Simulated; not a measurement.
# How long does r²SCAN take for B2OF?

B2OF has 4 atoms, and is taken here with a charge of +1 and with spin multiplicity 1. A run at the r²SCAN-D4/def2-SVP level (56 basis functions) finished in 2.7 s, on 1 thread of an Arm Neoverse N1. Every run below took under ten seconds.

Neighbour distances: O–F 1.33 Å, B–F 1.30 Å, B–B 1.47 Å. Single points, run with an electronic-structure code. Each run used 1 thread of an Arm Neoverse N1.

| Method | Basis | Energy (hartree) | HOMO–LUMO gap (eV) | Wall time | Notes |
| --- | --- | --- | --- | --- | --- |
| r²SCAN-D4 | def2-SVP (56 functions) | −223.62220 | 0.20 | 2.7 s | no search from other starts |
| HF | STO-3G (20 functions) | −219.89806 | – | 0.24 s |  |

No ratio is drawn from the two times, since the runs differ in settings.

The r²SCAN-D4/def2-SVP run was launched with `dft run input.yaml --threads 1 --pin off --max-ram 2610MiB --events-out events.jsonl --progress --plain --runs-dir runs`.

Each time is the wall time of a single run on a shared host, where other jobs can slow it. The times of the program are those of a development build of December 2026. Unless noted, its times include a search for a lower state from other starts. Results belong to these settings; their convergence is not shown here.
